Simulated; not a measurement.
# What PBE and CCSD(T) cost for TiHO2

TiHO2 has 4 atoms, and is taken here with a charge of +1 and with spin multiplicity 3, which need not be its ground state. A run at the CCSD(T)/def2-SVP level (64 basis functions) needed 84 s, on 1 thread of an AMD EPYC 7R13 (Zen 3).

Neighbour distances: Ti–O 1.82 Å, Ti–H 1.75 Å. Single points, run with an electronic-structure code. Settings: def2-SVP (64 functions); unrestricted. Hardware for each run: 1 thread of an AMD EPYC 7R13 (Zen 3).

| Method | Energy (hartree) | Correlation energy (hartree) | Wall time | Notes |
| --- | --- | --- | --- | --- |
| PBE | −999.50439 | – | 17 s |  |
| B97M-V | −999.59159 | – | 25 s |  |
| r²SCAN | −999.76538 | – | 23 s |  |
| HF | −998.09317 | – | 16 s |  |
| B3LYP | −999.86288 | – | 4.7 s |  |
| PBE0 | −999.47687 | – | 6.5 s |  |
| ωB97M-V | −999.72337 | – | 27 s |  |
| B2PLYP | −999.45775 | – | 15 s | 11 frozen orbitals |
| RPA@PBE | −998.75783 | −0.85254 | 17 s | 11 frozen orbitals |
| CCSD(T) | −998.55803 | −0.46486 | 84 s | 11 frozen orbitals |

No ratio to PBE is drawn for the higher levels, because of searches for a lower state. ⟨S²⟩ of the unrestricted determinant reaches 2.70, against 2.00 for a pure spin state. The T1 diagnostic reaches 0.099, so coupled cluster is less dependable here than usual. A busy host probably lengthened the run of B2PLYP.

The CCSD(T) run was launched with `dft run in.yaml --threads 1 --pin off --events-out ev --progress --plain --max-ram 4096MiB --backend cpu`.

Each time is the wall time of a single run on a host shared with other jobs, which makes it rough. The program was a development build of December 2026, and later builds may differ in speed. Unless noted, its times include a search for a lower state from other starts. Results belong to these settings; their convergence is not shown here.
